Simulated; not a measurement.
WSiH4O4F6: results and run times by method

WSiH4O4F6 has 16 atoms, and is taken here as neutral and with spin multiplicity 1. A run at the CCSD(T)/def2-TZVP level (395 basis functions) needed 41 s, on one NVIDIA H100 GPU and 4 threads of an AMD EPYC 7R13 (Zen 3). Every run below took under a minute.

Neighbour distances: W–F 1.83 to 1.85 Å, Si–O 1.64 to 1.65 Å, O–H 0.96 Å. No bond of normal length joins WF6 and SiH4O4, which come within 2.35 Å. Single points, run with an electronic-structure code. Settings: core potential. Each one ran with one NVIDIA H100 GPU and 4 threads of an AMD EPYC 7R13 (Zen 3).

Method     Basis                      Energy (hartree)  Dipole (D)  Wall time  Notes
LDA        def2-TZVPP                 −1252.75420       0.58        6.4 s      also forces
PBE-D4     def2-TZVPP                 −1258.95863       0.56        5.1 s      also forces
B97M-V     def2-TZVPP                 −1259.54469       0.56        5.0 s      also forces
r²SCAN-D4  def2-TZVPP                 −1259.57055       0.57        5.5 s      also forces
B3LYP-D4   def2-TZVPP                 −1259.97448       0.57        4.0 s      also forces
PBE0-D4    def2-TZVPP                 −1258.89226       0.57        4.5 s      also forces
ωB97M-V    def2-TZVPP                 −1259.57772       0.58        4.7 s      also forces
B2PLYP     def2-TZVPP                 −1259.16896       –           5.5 s
MP2        def2-TZVPP                 −1257.69779       –           4.3 s
CCSD(T)    def2-TZVP (395 functions)  −1257.68621       –           41 s

No ratio to PBE-D4/def2-TZVPP is drawn for the higher levels, because of different settings or a GPU on a shared host.

Each time is the wall time of a single run on a host shared with other jobs, which makes it rough. Other jobs may have used the GPU too. The times of the program are those of a development build of December 2026. Unless noted, its times include a search for a lower state from other starts. Results belong to these settings; their convergence is not shown here.
